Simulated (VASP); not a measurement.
# Zn6Se6 at 2 levels of theory: results, times and hardware

The system is a supercell of composition Zn6Se6. A run at the r²SCAN level (12 atoms, 9×9×2 k mesh) needed 20 min in VASP, with 1 MPI rank on an AMD EPYC (Zen 5).

Cell: 12 atoms, edges of 4.054, 4.054 and 19.858 Å, angles of 90°, 90° and 120°, 23.55 Å³ per atom. Single point with forces and stress, computed with VASP 6.6.1. Settings: plane waves to 400 eV with PAW (Se, Zn); a 9×9×2 k mesh; no spin polarisation. PBE took 4.4 min with 1 MPI rank on an AMD EPYC (Zen 5). Result: gap 1.15 eV, pressure 0.0 GPa.

Another structure of this composition: 12 atoms, edges of 4.006, 4.006 and 19.627 Å, angles of 90°, 90° and 120°, 22.74 Å³ per atom. Single point with forces, stress and fields on a grid, run with VASP 6.6.1. Settings: plane waves to 440 eV with PAW (Se, Zn); a 9×9×2 k mesh; no spin polarisation. r²SCAN took 20 min with 1 MPI rank on an AMD EPYC (Zen 5). Result: gap 1.87 eV, pressure −0.1 GPa, largest force 0.006 eV/Å.

The time of r²SCAN includes a first step with PBE, which took 3.4 min.

Each step of the r²SCAN run was launched with `mpirun -np 1 vasp_std > vasp.out`.

Each time is the wall time of a single run on a shared host, where other jobs can slow it. Gaps lie between the cell's highest filled and lowest empty level on the k mesh. The results hold for the settings shown, and need not be converged.
